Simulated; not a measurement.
# Timings for CH6GaSi: HF and r²SCAN

CH6GaSi (SMILES [SiH3][CH2][GaH]) has 9 atoms, and is taken here as neutral and with spin multiplicity 2. A run at the r²SCAN-D4/def2-SVP level (94 basis functions) took 1.7 s, on 2 threads of an Intel Xeon 6975P-C (Granite Rapids). Every run below took under ten seconds.

Neighbour distances include: Ga–C 2.21 Å, Si–C 1.88 Å, Ga–H 1.91 Å, Si–H 1.47 Å. Single points, run with an electronic-structure code. Settings: unrestricted. Each one ran with 2 threads of an Intel Xeon 6975P-C (Granite Rapids).

| Method | Basis | Energy (hartree) | Wall time | Notes |
| --- | --- | --- | --- | --- |
| r²SCAN-D4 | def2-SVP (94 functions) | −2255.55784 | 1.7 s | no search from other starts |
| HF | STO-3G (38 functions) | −2227.42247 | 1.4 s |  |

No ratio is drawn from the two times, since the runs differ in settings. ⟨S²⟩ of the unrestricted determinant reaches 1.23, against 0.75 for a pure spin state.

The r²SCAN-D4/def2-SVP run was launched with `dft run input.yaml --threads 2 --pin off --max-ram 4350MiB --events-out events.jsonl --progress --plain --runs-dir runs`.

Times are wall-clock times, each measured once on a shared host, where other jobs can slow it. The program was a development build of December 2026, and later builds may differ in speed. Unless noted, its times include a search for a lower state from other starts. Results belong to these settings; their convergence is not shown here.
